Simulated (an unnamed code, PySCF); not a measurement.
# CH12Si4: results and run times by method

CH12Si4 (SMILES [SiH3]C[SiH2][SiH2][SiH3]) has 17 atoms, and is taken here as neutral and with spin multiplicity 1. A run at the MP2/def2-TZVPP level (367 basis functions) took 9.3 s in the unnamed code, on 4 threads of an Arm Neoverse V1.

Neighbour distances: Si–Si 2.35 Å, Si–C 1.88 to 1.89 Å, Si–H 1.49 to 1.50 Å, C–H 1.11 Å. Single points, run with the unnamed code. Hardware for each run: 4 threads of an Arm Neoverse V1.

| Method | Basis | Energy (hartree) | Correlation energy (hartree) | Wall time | Notes |
| --- | --- | --- | --- | --- | --- |
| MP2 | def2-TZVPP (367 functions) | −1201.33229 | −0.69101 | 9.3 s | 21 frozen orbitals |
| CCSD(T) | def2-SVP (146 functions) | −1200.86074 | −0.67299 | 14 s | 21 frozen orbitals |

No cost ratio is given, since the runs differ in settings.

Another geometry was used too. Neighbour distances: Si–Si 2.35 Å, Si–C 1.88 to 1.89 Å, Si–H 1.49 to 1.50 Å, C–H 1.10 Å. NMR calculation, computed with PySCF 2.14.0 (with in-house routines). Settings: pcSseg-1 (173 functions); density fitting; WP04. Result: mean C shielding 185.3 ppm, mean H shielding 28.89 ppm, HOMO–LUMO gap 7.08 eV.

Another geometry was used too. Neighbour distances: Si–Si 2.31 to 2.32 Å, Si–C 1.90 to 1.91 Å, Si–H 1.46 to 1.48 Å, C–H 1.09 Å. Single point, run with the unnamed code. Settings: def2-SVP (146 functions); no search from other starts. r²SCAN-D4 took 2.3 s on 4 threads of an Arm Neoverse V1. Result: energy −1202.75456 hartree.

The MP2/def2-TZVPP run was launched with `dft run input.yaml --threads 4 --pin off --max-ram 7830MiB --events-out events.jsonl --progress --plain --runs-dir runs`.

Each time is the wall time of a single run on a host shared with other jobs, which makes it rough. The unnamed code was a development build of December 2026, and later builds may differ in speed. Unless noted, its times include a search for a lower state from other starts. Results belong to these settings; their convergence is not shown here.
